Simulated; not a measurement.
# The cost of calculations on AlGeHClF2

AlGeHClF2 has 6 atoms, and is taken here as neutral and with spin multiplicity 2. A run at the r²SCAN-D4/def2-SVP level (101 basis functions) finished in 3.9 s, on 2 threads of an Intel Xeon Platinum 8259CL (Cascade Lake). Every run below took under ten seconds.

Neighbour distances include: Ge–Cl 2.54 Å, Al–Ge 2.67 Å, Ge–F 1.81 Å, Al–Cl 2.14 Å. Single points, run with an electronic-structure code. Settings: unrestricted. Each run used 2 threads of an Intel Xeon Platinum 8259CL (Cascade Lake).

| Method | Basis | Energy (hartree) | Wall time | Notes |
| --- | --- | --- | --- | --- |
| r²SCAN-D4 | def2-SVP (101 functions) | −2979.28588 | 3.9 s | no search from other starts |
| HF | STO-3G (47 functions) | −2942.08717 | 0.81 s |  |

No ratio is drawn from the two times, since the runs differ in settings.

The r²SCAN-D4/def2-SVP run was launched with `dft run input.yaml --threads 2 --pin off --max-ram 4350MiB --events-out events.jsonl --progress --plain --runs-dir runs`.

Times are wall-clock times, each measured once on a shared host, where other jobs can slow it. The times of the program are those of a development build of December 2026. Unless noted, its times include a search for a lower state from other starts. The results hold for the settings shown, and need not be converged.
